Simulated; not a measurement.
GeH3O: results and run times by method

GeH3O (SMILES [OH2+][GeH]) has 5 atoms, and is taken here with a charge of +1 and with spin multiplicity 3, which need not be its ground state. A run at the CCSD(T)/def2-TZVPP level (121 basis functions) finished in 14 s, on 1 thread of an Intel Xeon 6975P-C (Granite Rapids). Every run below took under a minute.

Neighbour distances: Ge–O 2.14 Å, Ge–H 1.86 Å, O–H 0.97 Å. Single points, run with an electronic-structure code. Settings: unrestricted. Hardware for each run: 1 thread of an Intel Xeon 6975P-C (Granite Rapids).

Method     Basis                    Energy (hartree)  Wall time  Notes
r²SCAN-D4  def2-SVP (61 functions)  −2153.28463       1.0 s      no search from other starts
HF         STO-3G (26 functions)    −2127.03211       0.12 s

No cost ratio is given, since the runs differ in settings.

Another geometry was used too. Neighbour distances: Ge–O 2.04 Å, Ge–H 1.61 Å, O–H 0.98 Å. Single point, computed with an electronic-structure code. Settings: def2-TZVPP (121 functions); unrestricted. CCSD(T) (10 frozen orbitals) took 14 s on 1 thread of an Intel Xeon 6975P-C (Granite Rapids). Result: energy −2152.16828 hartree, correlation energy −0.47432 hartree.

Another geometry was used too. Neighbour distances: Ge–O 2.07 Å, Ge–H 1.60 Å, O–H 0.98 Å. Single point, run with an electronic-structure code. Settings: def2-TZVPD (121 functions); unrestricted. PBE0 took 2.3 s on 1 thread of an Intel Xeon 6975P-C (Granite Rapids). Result: energy −2153.34178 hartree.

The CCSD(T)/def2-TZVPP run was launched with:
    dft run input.yaml --threads 1 --pin off --max-ram 2610MiB --events-out events.jsonl --progress --plain --runs-dir runs

Times are wall-clock times, each measured once on a host shared with other jobs, which makes it rough. The times of the program are those of a development build of December 2026. Unless noted, its times include a search for a lower state from other starts. Results belong to these settings; their convergence is not shown here.
